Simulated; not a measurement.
# CH3BClFSe: results and run times by method

CH3BClFSe (SMILES C[Se]B(F)Cl) has 8 atoms, and is taken here as neutral and with spin multiplicity 3, which need not be its ground state. A run at the CCSD(T)/def2-SVP level (107 basis functions) took 5.9 min, on 1 thread of an Arm Neoverse V2. Every run below took under ten minutes.

Neighbour distances include: C–Se 1.95 Å, B–Se 1.93 Å, B–Cl 1.75 Å, B–F 1.32 Å. Single points, run with an electronic-structure code. Settings: unrestricted. Each one ran with 1 thread of an Arm Neoverse V2.

| Method | Basis | Energy (hartree) | Correlation energy (hartree) | Wall time | Notes |
| --- | --- | --- | --- | --- | --- |
| BLYP | def2-SVP (107 functions) | −3025.71883 | – | 35 s |  |
| PBE | def2-SVP (107 functions) | −3025.00231 | – | 34 s |  |
| HF | def2-SVP (107 functions) | −3022.45778 | – | 31 s |  |
| B3LYP | 6-31G* (105 functions) | −3026.03188 | – | 54 s |  |
| MP2 | def2-SVP (107 functions) | −3023.21133 | −0.75354 | 29 s | 17 frozen orbitals |
| CCSD(T) | def2-SVP (107 functions) | −3023.27065 | −0.81286 | 5.9 min | 17 frozen orbitals |

No ratio to PBE/def2-SVP is drawn for B3LYP/6-31G*, MP2/def2-SVP or CCSD(T)/def2-SVP, because of different settings or searches for a lower state. MP2/def2-SVP gives 93 % of the correlation energy of CCSD(T)/def2-SVP.

The CCSD(T)/def2-SVP run was launched with `dft run input.yaml --threads 1 --pin off --max-ram 2610MiB --events-out events.jsonl --progress --plain --runs-dir runs`.

Each time is the wall time of a single run on a host shared with other jobs, which makes it rough. The times of the program are those of a development build of December 2026. Unless noted, its times include a search for a lower state from other starts. The results hold for the settings shown, and need not be converged.
